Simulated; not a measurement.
# The cost of calculations on GaAl7As8

The system is a periodic cell of composition GaAl7As8. A run at the HSE06+SOC level (128 atoms, 1×1×1 k mesh) took 24 min, on one NVIDIA GB200 GPU and 8 threads of an Arm Neoverse V2.

Cell: 128 atoms, space group P1, edges of 16.045 Å, angles of 60°, 22.82 Å³ per atom. Single point with forces, populations and analysis of states, computed with an electronic-structure code. Settings: plane waves to 420 eV with PAW; a 1×1×1 k mesh; noncollinear spin. HSE06+SOC took 24 min on one NVIDIA GB200 GPU and 8 threads of an Arm Neoverse V2. Result: gap 1.97 eV, largest force 0.068 eV/Å.

Starting cell: 128 atoms, space group P1, edges of 16.044 Å, angles of 60°, 22.81 Å³ per atom. Relaxation of the atoms and part of the cell, run with an electronic-structure code. Further output: populations. Settings: plane waves to 420 eV with PAW; a 1×1×1 shifted k mesh; no spin polarisation. PBEsol took 7.9 s on one NVIDIA GB200 GPU and 8 threads of an Arm Neoverse V2. Result: relaxed volume 22.82 Å³/atom, gap 1.86 eV.

The HSE06+SOC run was launched with `dft run in.yaml --threads 8 --pin off --max-ram 118750MiB --runs-dir r --events-out ev --progress --plain --backend cuda --devices 0, --max-vram 170GiB`.

Times are wall-clock times, each measured once on a shared host, where other jobs can slow it. Other jobs may have used the GPU too. The program was a development build of December 2026, and later builds may differ in speed. With spin, its times can include a search for a lower state. Gaps are read on the k mesh, which can miss the band edges. The results hold for the settings shown, and need not be converged.
